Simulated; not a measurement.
# Timings for W3S6: PBE, MP2 and more

W3S6 has 9 atoms, and is taken here with a charge of +1 and with spin multiplicity 4, which need not be its ground state. A run at the MP2/def2-SVP level (204 basis functions) took 31 s, on 4 threads of an AMD EPYC 7R43 (Zen 3), building on an earlier run.

Neighbour distances: W–W 2.27 to 3.04 Å, W–S 2.10 to 2.50 Å, S–S 2.10 to 2.11 Å. Single points, computed with an electronic-structure code. Settings: unrestricted; no search from other starts; core potential; started from an earlier run. Each one ran with 4 threads of an AMD EPYC 7R43 (Zen 3).
- BLYP-D4 (def2-TZVP, 342 functions): 28 s; energy −2590.59223 hartree
- PBE-D4 (def2-TZVP, 342 functions): 25 s; energy −2589.75607 hartree
- r²SCAN-D4 (def2-TZVP, 342 functions): 68 s; energy −2590.55432 hartree
- PBE0-D4 (def2-TZVP, 342 functions): 61 s; energy −2589.74785 hartree
- MP2 (def2-SVP, 204 functions; 30 frozen orbitals): 31 s; energy −2585.25919 hartree, correlation energy −1.76353 hartree

No ratio to PBE-D4/def2-TZVP is drawn for r²SCAN-D4/def2-TZVP, PBE0-D4/def2-TZVP or MP2/def2-SVP, because of different settings or a start from an earlier run. ⟨S²⟩ of the unrestricted determinant reaches 5.35, against 3.75 for a pure spin state.

The MP2/def2-SVP run was launched with `dft run in.yaml --threads 4 --pin off --events-out ev --progress --plain --max-ram 6963MiB`.

Times are wall-clock times, each measured once on a host shared with other jobs, which makes it rough. The program was a development build of December 2026, and later builds may differ in speed. The results hold for the settings shown, and need not be converged.
